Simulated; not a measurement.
# How long does HSE06 take for Al11GeAs12?

The system is a supercell of composition Al11GeAs12. A run at the HSE06 level (24 atoms, 1×1×1 shifted k mesh) needed 22 s, on one NVIDIA H100 GPU and 4 threads of an AMD EPYC 7R13 (Zen 3). Every run below took under a minute.

Cell: 24 atoms, edges of 8.024, 8.024 and 12.037 Å, angles of 60°, 22.83 Å³ per atom. Single point with forces, populations and analysis of states, run with an electronic-structure code. Settings: plane waves to 420 eV with PAW; a 1×1×1 shifted k mesh; spin-polarised; symmetry off. HSE06 took 22 s on one NVIDIA H100 GPU and 4 threads of an AMD EPYC 7R13 (Zen 3). Result: largest force 0.116 eV/Å.

At one k point in this cell, the results of HSE06 may be off.

Starting cell: 24 atoms, edges of 8.024, 8.024 and 12.037 Å, angles of 60°, 22.83 Å³ per atom. Its atoms' positions may differ from those above. Relaxation of the atoms, computed with an electronic-structure code. Further output: populations. Settings: plane waves to 420 eV with PAW; a 1×1×1 shifted k mesh; spin-polarised; symmetry off. PBEsol took 7.1 s on one NVIDIA H100 GPU and 4 threads of an AMD EPYC 7R13 (Zen 3). Result: gap 0.25 eV, net moment 1.00 μB.

The HSE06 run was launched with `dft run in.yaml --threads 4 --pin off --max-ram 42750MiB --runs-dir r --events-out ev --progress --plain --backend cuda --devices 0, --max-vram 37GiB`.

Times are wall-clock times, each measured once on a host shared with other jobs, which makes it rough. Other jobs may have used the GPU too. The program was a development build of December 2026, and later builds may differ in speed. With spin, its times can include a search for a lower state. Gaps lie between the cell's highest filled and lowest empty level on the k mesh. The 1×1×1 mesh is coarse, and a denser one would cost more. Results belong to these settings; their convergence is not shown here.
